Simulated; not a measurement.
# How long does CCSD(T) take for CH10BNSi2?

CH10BNSi2 (SMILES CBN([SiH3])[SiH3]) has 15 atoms, and is taken here as neutral and with spin multiplicity 1. A run at the CCSD(T)/def2-TZVPP level (317 basis functions) needed 14 s, on one NVIDIA H100 GPU and 2 threads of an AMD EPYC 7R13 (Zen 3). Every run below took under a minute.

Neighbour distances include: Si–N 1.75 Å, B–N 1.42 Å, B–C 1.56 Å, Si–H 1.48 to 1.49 Å. Single points, run with an electronic-structure code.

| Method | Basis | Energy (hartree) | Correlation energy (hartree) | HOMO–LUMO gap (eV) | Dipole (D) | Wall time | Hardware | Notes |
| --- | --- | --- | --- | --- | --- | --- | --- | --- |
| LDA | def2-TZVPP (317 functions) | −699.34425 | – | 5.63 | – | 7.0 s | 1 × NVIDIA H100 + 2 threads, AMD EPYC 7R13 (Zen 3) |  |
| BLYP-D4 | def2-TZVPP (317 functions) | −702.79350 | – | 5.84 | – | 7.0 s | 1 × NVIDIA H100 + 2 threads, AMD EPYC 7R13 (Zen 3) |  |
| B97M-V | def2-TZVPP (317 functions) | −702.70334 | – | 6.46 | – | 10 s | 1 × NVIDIA H100 + 2 threads, AMD EPYC 7R13 (Zen 3) |  |
| r²SCAN-D4 | def2-TZVPP (317 functions) | −702.71758 | – | 6.42 | 0.40 | 9.0 s | 1 × NVIDIA H100 + 2 threads, AMD EPYC 7R13 (Zen 3) | also forces |
| BHLYP-D4 | def2-TZVPP (317 functions) | −702.79760 | – | 10.21 | – | 6.5 s | 1 × NVIDIA H100 + 2 threads, AMD EPYC 7R13 (Zen 3) |  |
| HSE06-D4 | def2-TZVPP (317 functions) | −702.43030 | – | 7.23 | – | 8.1 s | 1 × NVIDIA H100 + 2 threads, AMD EPYC 7R13 (Zen 3) |  |
| PBE0-D4 | def2-TZVPP (317 functions) | −702.45242 | – | 8.01 | – | 9.5 s | 1 × NVIDIA H100 + 2 threads, AMD EPYC 7R13 (Zen 3) |  |
| PBE-QIDH | def2-TZVPP (317 functions) | −702.26104 | – | – | – | 8.0 s | 1 × NVIDIA H100 + 2 threads, AMD EPYC 7R13 (Zen 3) | 13 frozen orbitals |
| MP2 | def2-QZVPP (611 functions) | −701.66242 | −0.79482 | – | – | 12 s | 1 × NVIDIA H100 + 2 threads, AMD EPYC 7R13 (Zen 3) | 13 frozen orbitals |
| RPA@PBE | def2-TZVPP (317 functions) | −702.12109 | −1.34425 | – | – | 11 s | 1 × NVIDIA H100 + 2 threads, AMD EPYC 7R13 (Zen 3) | 13 frozen orbitals |
| CCSD(T) | def2-SVP (128 functions) | −701.19304 | −0.69558 | – | – | 16 s | 2 threads, AMD EPYC 7R13 (Zen 3) | 13 frozen orbitals |
| CCSD(T) | def2-TZVPP (317 functions) | −701.68581 | −0.84289 | – | – | 14 s | 1 × NVIDIA H100 + 2 threads, AMD EPYC 7R13 (Zen 3) | 13 frozen orbitals |

No ratio to LDA/def2-TZVPP is drawn for the higher levels, because of different hardware or settings or a GPU on a shared host.

The CCSD(T)/def2-TZVPP run was launched with `dft run in.yaml --threads 2 --pin off --events-out ev --progress --plain --max-ram 32768MiB --backend cuda --devices 0, --max-vram 18GiB`.

Times are wall-clock times, each measured once on a host shared with other jobs, which makes it rough. Other jobs may have used the GPU too. The times of the program are those of a development build of December 2026. Unless noted, its times include a search for a lower state from other starts. The results hold for the settings shown, and need not be converged.
